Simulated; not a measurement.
Timings for Mg2SnO4: PBE, HSE06 and more

The system is a crystal of composition Mg2SnO4. A run at the HSE06 level (14 atoms, 4×4×4 k mesh) took 58 s, on one NVIDIA H100 GPU and 2 threads of an AMD EPYC 7R13 (Zen 3). Every run below took under five minutes.

Cell: 14 atoms, space group Fd-3m, edges of 6.061 Å, angles of 60°, 11.25 Å³ per atom. Single points with forces, stress and bands on a path, run with an electronic-structure code. Settings: no spin polarisation. Each run used one NVIDIA H100 GPU and 2 threads of an AMD EPYC 7R13 (Zen 3).

Method  Basis        k mesh  Gap (eV)  Pressure (GPa)  Largest force (eV/Å)  Wall time
PBE     PAW, 420 eV  6×6×6   2.15      5.6             0.236                 4.5 s
r²SCAN  PAW, 500 eV  6×6×6   2.73      0.0             0.000                 4.1 s
HSE06   PAW, 420 eV  4×4×4   3.77      −0.7            0.212                 58 s
PBE0    PAW, 420 eV  4×4×4   4.49      −0.7            0.219                 72 s

No ratio to PBE is drawn for r²SCAN, HSE06 or PBE0, since the runs differ in settings.

Starting cell: 14 atoms, space group Fd-3m, edges of 6.133 Å, angles of 60°, 11.65 Å³ per atom. Relaxations of cell and atoms, run with an electronic-structure code. Settings: a 6×6×6 k mesh; no spin polarisation. Each one ran with one NVIDIA H100 GPU and 2 threads of an AMD EPYC 7R13 (Zen 3).

Method  Basis        Relaxed volume (Å³/atom)  Gap (eV)  Wall time
PBEsol  PAW, 420 eV  11.30                     2.01      35 s
r²SCAN  PAW, 500 eV  11.25                     2.73      15 s

No cost ratio is given, since the runs differ in settings.

Each time is the wall time of a single run on a host shared with other jobs, which makes it rough. Other jobs may have used the GPU too. The program was a development build of December 2026, and later builds may differ in speed. Gaps are read on the k mesh, which can miss the band edges. The results hold for the settings shown, and need not be converged.
